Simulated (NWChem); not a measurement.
# Timings for C3H6N: HF and PBE0

C3H6N (SMILES NC1[CH]C1) has 10 atoms, and is taken here as neutral and with spin multiplicity 2. A run at the PBE0/def2-SVP level (86 basis functions) took 44 s in NWChem, on 1 thread of an AMD EPYC 9R45 (Zen 5). Every run below took under a minute.

Neighbour distances: C–N 1.44 Å, C–C 1.46 to 1.52 Å, N–H 1.01 Å, C–H 1.07 to 1.10 Å. Single points with forces, run with NWChem 7.3.0. Settings: def2-SVP (86 functions); unrestricted. Each one ran with 1 thread of an AMD EPYC 9R45 (Zen 5).
- HF: 11 s; energy −171.31645 hartree, dipole 1.72 D
- PBE0: 44 s; energy −172.23384 hartree, dipole 1.67 D

No ratio is drawn from the two times, since the runs differ in settings.

The PBE0 run was launched with `python run.py`.

Each time is the wall time of a single run on a host shared with other jobs, which makes it rough. The results hold for the settings shown, and need not be converged.
